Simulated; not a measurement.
# EuRhAl4Si2: results and run times by method

The system is a crystal of composition EuRhAl4Si2. A relaxation of cell and atoms at the r²SCAN level (8 atoms, 8×8×4 k mesh) finished in 45 s, on 8 threads of an Intel Xeon at 2.6 GHz (Ice Lake). Every run below took under a minute.

Starting cell: 8 atoms, space group P4/mmm, edges of 4.190, 4.190 and 8.317 Å, angles of 90°, 18.25 Å³ per atom. Relaxations of cell and atoms, computed with an electronic-structure code. Further output: populations. Settings: an 8×8×4 k mesh; spin-polarised.
- PBE (plane waves to 420 eV with PAW): 15 s on 8 threads of an Intel Xeon 6975P-C (Granite Rapids); relaxed volume 18.10 Å³/atom, no gap, net moment 6.86 μB
- PBEsol (plane waves to 420 eV with PAW; also fields on a grid): 37 s on 8 threads of an Intel Xeon Platinum 8259CL (Cascade Lake); relaxed volume 17.59 Å³/atom, no gap, net moment 6.85 μB
- r²SCAN (plane waves to 500 eV with PAW; also fields on a grid): 45 s on 8 threads of an Intel Xeon at 2.6 GHz (Ice Lake); relaxed volume 17.90 Å³/atom, no gap, net moment 6.90 μB

No ratio to PBE is drawn for r²SCAN, since the runs differ in hardware and settings.

The r²SCAN run was launched with `dft run input.yaml --threads 8 --pin off --max-ram 14336MiB --backend cpu --events-out ev --progress --plain --runs-dir out`.

Times are wall-clock times, each measured once on a host shared with other jobs, which makes it rough. The program was a development build of December 2026, and later builds may differ in speed. Some runs may not have reached the lowest state. The results hold for the settings shown, and need not be converged.
